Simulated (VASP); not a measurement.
# Timings for Ge2S3: PBE and r²SCAN

The system is a crystal of composition Ge2S3. A run at the r²SCAN level (10 atoms, 7×7×7 k mesh) finished in 32 min in VASP, with 1 MPI rank on an AMD EPYC (Zen 5).

Starting cell: 10 atoms, space group R-3c, edges of 6.832 Å, angles of 55.3°, 20.08 Å³ per atom. Relaxation of cell and atoms, run with VASP 6.6.1. Settings: plane waves to 600 eV with PAW (Ge_d, S); a 6×6×6 k mesh; no spin polarisation. PBE took 51 min with 1 MPI rank on an AMD EPYC (Zen 5). Result: relaxed volume 20.31 Å³/atom, no gap.

Another cell: 10 atoms, space group R-3c, edges of 6.275, 6.275 and 6.671 Å, angles of 61.9°, 118.1° and 120°, 19.10 Å³ per atom. Single point with forces and stress, computed with VASP 6.6.1. Settings: plane waves to 550 eV with PAW (Ge_d, S); a 7×7×7 k mesh; no spin polarisation. r²SCAN took 32 min with 1 MPI rank on an AMD EPYC (Zen 5). Result: no gap, pressure 3.0 GPa, largest force 0.296 eV/Å.

The time of r²SCAN includes a first step with PBE, which took 6.5 min.

Each step of the r²SCAN run was launched with `mpirun -np 1 vasp_std > vasp.out`.

Each time is the wall time of a single run on a host shared with other jobs, which makes it rough. The results hold for the settings shown, and need not be converged.
